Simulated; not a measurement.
# LaAl6 at 3 levels of theory: results, times and hardware

LaAl6 has 7 atoms, and is taken here as neutral and with spin multiplicity 2. A run at the PBE0-D4/def2-TZVP level (262 basis functions) needed 2.0 min, on 4 threads of an Arm Neoverse V1. Every run below took under five minutes.

Neighbour distances: La–Al 3.08 Å, Al–Al 2.47 to 2.68 Å. Single points, run with an electronic-structure code. Settings: def2-TZVP (262 functions); unrestricted; no search from other starts; core potential. Each one ran with 4 threads of an Arm Neoverse V1.
- PBE-D4 (started from an earlier run): 34 s; energy −1485.47881 hartree
- r²SCAN-D4 (started from an earlier run): 93 s; energy −1486.08510 hartree
- PBE0-D4: 2.0 min; energy −1485.56108 hartree

No ratio to PBE-D4 is drawn for r²SCAN-D4 or PBE0-D4, because of different settings or a start from an earlier run.

The PBE0-D4 run was launched with `dft run in.yaml --threads 4 --pin off --events-out ev --progress --plain --max-ram 4787MiB`.

Times are wall-clock times, each measured once on a host shared with other jobs, which makes it rough. The program was a development build of December 2026, and later builds may differ in speed. Results belong to these settings; their convergence is not shown here.
